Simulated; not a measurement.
# How long does MP2 take for C21H18IrN3O3?

C21H18IrN3O3 has 46 atoms, and is taken here as neutral and with spin multiplicity 1. A run at the MP2/def2-mTZVP level (618 basis functions) took 6.5 s, on one NVIDIA H100 GPU and 4 threads of an AMD EPYC 7R13 (Zen 3). Every run below took under a minute.

Neighbour distances include: Ir–O 2.03 to 2.05 Å, Ir–N 1.99 to 2.02 Å, C–O 1.30 to 1.31 Å, C–N 1.31 Å. Single points, run with an electronic-structure code. Settings: no search from other starts; density fitting; core potential. Hardware for each run: one NVIDIA H100 GPU and 4 threads of an AMD EPYC 7R13 (Zen 3).

| Method | Basis | Energy (hartree) | Correlation energy (hartree) | HOMO–LUMO gap (eV) | Dipole (D) | Wall time | Notes |
| --- | --- | --- | --- | --- | --- | --- | --- |
| PBE-D4 | def2-TZVP (985 functions) | −1304.64064 | – | 1.81 | 3.70 | 10 s | started from an earlier run; also forces |
| r²SCAN-D4 | def2-TZVP (985 functions) | −1305.38622 | – | 2.03 | – | 14 s | started from an earlier run |
| LC-ωPBE | def2-TZVP (985 functions) | −1305.07788 | – | 7.83 | – | 9.0 s | started from an earlier run |
| PBE0-D4 | def2-TZVP (985 functions) | −1304.60657 | – | 3.58 | – | 9.0 s | started from an earlier run |
| MP2 | def2-mTZVP (618 functions) | −1301.69077 | −4.18126 | – | – | 6.5 s | 27 frozen orbitals |

No ratio to PBE-D4/def2-TZVP is drawn for the higher levels, since the runs differ in settings.

The MP2/def2-mTZVP run was launched with `dft run in.yaml --threads 4 --pin off --events-out ev --progress --plain --max-ram 66560MiB --backend cuda --devices 0, --max-vram 37GiB`.

Times are wall-clock times, each measured once on a shared host, where other jobs can slow it. Other jobs may have used the GPU too. The program was a development build of December 2026, and later builds may differ in speed. Results belong to these settings; their convergence is not shown here.
